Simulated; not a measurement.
CAlKO at 2 levels of theory: results, times and hardware

CAlKO has 4 atoms, and is taken here with a charge of +1 and with spin multiplicity 2. A run at the r²SCAN-D4/def2-SVP level (70 basis functions) needed 6.6 s, on 1 thread of an Arm Neoverse V1. Every run below took under ten seconds.

Neighbour distances include: K–Al 3.23 Å, K–O 2.56 Å, K–C 2.76 Å, Al–O 1.70 Å. Single points, computed with an electronic-structure code. Settings: unrestricted. Hardware for each run: 1 thread of an Arm Neoverse V1.

Method     Basis                    Energy (hartree)  Wall time  Notes
r²SCAN-D4  def2-SVP (70 functions)  −955.03969        6.6 s      no search from other starts
HF         STO-3G (32 functions)    −943.21148        0.87 s

No cost ratio is given, since the runs differ in settings.

The r²SCAN-D4/def2-SVP run was launched with:
    dft run input.yaml --threads 1 --pin off --max-ram 2610MiB --events-out events.jsonl --progress --plain --runs-dir runs

Times are wall-clock times, each measured once on a host shared with other jobs, which makes it rough. The program was a development build of December 2026, and later builds may differ in speed. Unless noted, its times include a search for a lower state from other starts. The results hold for the settings shown, and need not be converged.
